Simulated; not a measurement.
# Timings for Al15PO24: PBE, HSE06 and more

The system is a supercell of composition Al15PO24 with a charge of +2 per cell. A run at the HSE06 level (40 atoms, 1×1×1 shifted k mesh) needed 15 s, on 8 threads of an Intel Xeon Platinum 8259CL (Cascade Lake), building on an earlier run. Every run below took under a minute.

Cell: 40 atoms, edges of 5.181, 10.361 and 10.361 Å, angles of 55.3°, 8.76 Å³ per atom. Single points with forces, computed with an electronic-structure code. Settings: a 1×1×1 shifted k mesh; no spin polarisation. Each run used 8 threads of an Intel Xeon Platinum 8259CL (Cascade Lake).
- LDA (plane waves to 420 eV with PAW (an earlier set)): 2.3 s; gap 5.46 eV, largest force 0.240 eV/Å
- PBE (plane waves to 550 eV with PAW (an earlier set)): 2.9 s; gap 5.55 eV, largest force 0.032 eV/Å
- r²SCAN (plane waves to 500 eV with PAW (an earlier set)): 3.9 s; gap 6.31 eV, largest force 0.250 eV/Å
- HSE06 (plane waves to 420 eV with PAW (an earlier set); started from an earlier run; also populations and analysis of states): 15 s; gap 7.49 eV, largest force 0.462 eV/Å

No ratio to PBE is drawn for r²SCAN or HSE06, since the runs differ in settings. The gap is 2.03 eV wider with HSE06 than with LDA.

The HSE06 run was launched with `dft run input.yaml --threads 8 --pin off --max-ram 18841MiB --backend cpu --events-out ev --progress --plain --runs-dir out`.

Each time is the wall time of a single run on a host shared with other jobs, which makes it rough. The program was a development build of December 2026, and later builds may differ in speed. Gaps lie between the cell's highest filled and lowest empty level on the k mesh. The 1×1×1 mesh is coarse, and a denser one would cost more. Results belong to these settings; their convergence is not shown here.
